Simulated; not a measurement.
# How long does CCSD(T) take for C4H8Si?

C4H8Si has 13 atoms, and is taken here as neutral and with spin multiplicity 1. A run at the CCSD(T)/def2-TZVPP level (278 basis functions) needed 2.8 min, on 4 threads of an Arm Neoverse V1.

Neighbour distances: Si–C 1.89 to 2.30 Å, C–C 1.33 to 1.52 Å, Si–H 1.49 Å, C–H 1.08 to 1.10 Å. Single points, run with an electronic-structure code. Each one ran with 4 threads of an Arm Neoverse V1.

| Method | Basis | Energy (hartree) | Correlation energy (hartree) | HOMO–LUMO gap (eV) | Dipole (D) | Wall time | Notes |
| --- | --- | --- | --- | --- | --- | --- | --- |
| LDA | def2-TZVPP (278 functions) | −444.10983 | – | 4.89 | – | 1.4 s |  |
| BLYP-D4 | def2-TZVPP (278 functions) | −446.68718 | – | 4.92 | – | 2.3 s |  |
| B97M-V | def2-TZVPP (278 functions) | −446.69068 | – | 5.39 | – | 10 s |  |
| r²SCAN-D4 | def2-TZVPP (278 functions) | −446.63330 | – | 5.36 | 0.47 | 5.5 s | also forces |
| CAM-B3LYP-D4 | def2-TZVPP (278 functions) | −446.67522 | – | 9.36 | – | 3.8 s |  |
| HSE06-D4 | def2-TZVPP (278 functions) | −446.43122 | – | 6.19 | – | 3.4 s |  |
| PBE0-D4 | def2-TZVPP (278 functions) | −446.44823 | – | 6.96 | – | 3.1 s |  |
| PBE-QIDH | def2-TZVPP (278 functions) | −446.33004 | – | – | – | 6.5 s | 9 frozen orbitals |
| MP2 | aug-cc-pVTZ (418 functions) | −445.88401 | −0.80030 | – | – | 12 s | 9 frozen orbitals; density fitting; also forces |
| RPA@PBE | def2-TZVPP (278 functions) | −446.36764 | −1.33653 | – | – | 6.0 s | 9 frozen orbitals |
| CCSD(T) | def2-TZVPP (278 functions) | −445.95758 | −0.87277 | – | – | 2.8 min | 9 frozen orbitals |

At the same numerical settings on the same kind of machine, PBE-QIDH/def2-TZVPP took about 4.5 times as long as LDA/def2-TZVPP, RPA@PBE/def2-TZVPP about 4.1 times and CCSD(T)/def2-TZVPP about 110 times. No ratio to LDA/def2-TZVPP is drawn for r²SCAN-D4/def2-TZVPP or MP2/aug-cc-pVTZ, since the runs differ in settings.

The CCSD(T)/def2-TZVPP run was launched with `dft run in.yaml --threads 4 --pin off --events-out ev --progress --plain --max-ram 10444MiB`.

Times are wall-clock times, each measured once on a host shared with other jobs, which makes it rough. The program was a development build of December 2026, and later builds may differ in speed. Unless noted, its times include a search for a lower state from other starts. The results hold for the settings shown, and need not be converged.
